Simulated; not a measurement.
CH6AlMgN: results and run times by method

CH6AlMgN has 10 atoms, and is taken here as neutral and with spin multiplicity 1. A run at the r²SCAN-D4/def2-SVP level (94 basis functions) took 2.2 s, on 2 threads of an Arm Neoverse V1. Every run below took under ten seconds.

Neighbour distances include: Mg–Al 2.48 Å, Al–N 1.81 Å, C–N 1.45 Å, Al–H 1.59 to 1.61 Å. Single points, run with an electronic-structure code. Each run used 2 threads of an Arm Neoverse V1.

Method     Basis                    Energy (hartree)  Wall time  Notes
r²SCAN-D4  def2-SVP (94 functions)  −538.61231        2.2 s      no search from other starts
HF         STO-3G (34 functions)    −530.70371        0.14 s

No cost ratio is given, since the runs differ in settings.

The r²SCAN-D4/def2-SVP run was launched with:
    dft run input.yaml --threads 2 --pin off --max-ram 4350MiB --events-out events.jsonl --progress --plain --runs-dir runs

Each time is the wall time of a single run on a host shared with other jobs, which makes it rough. The times of the program are those of a development build of December 2026. Unless noted, its times include a search for a lower state from other starts. The results hold for the settings shown, and need not be converged.
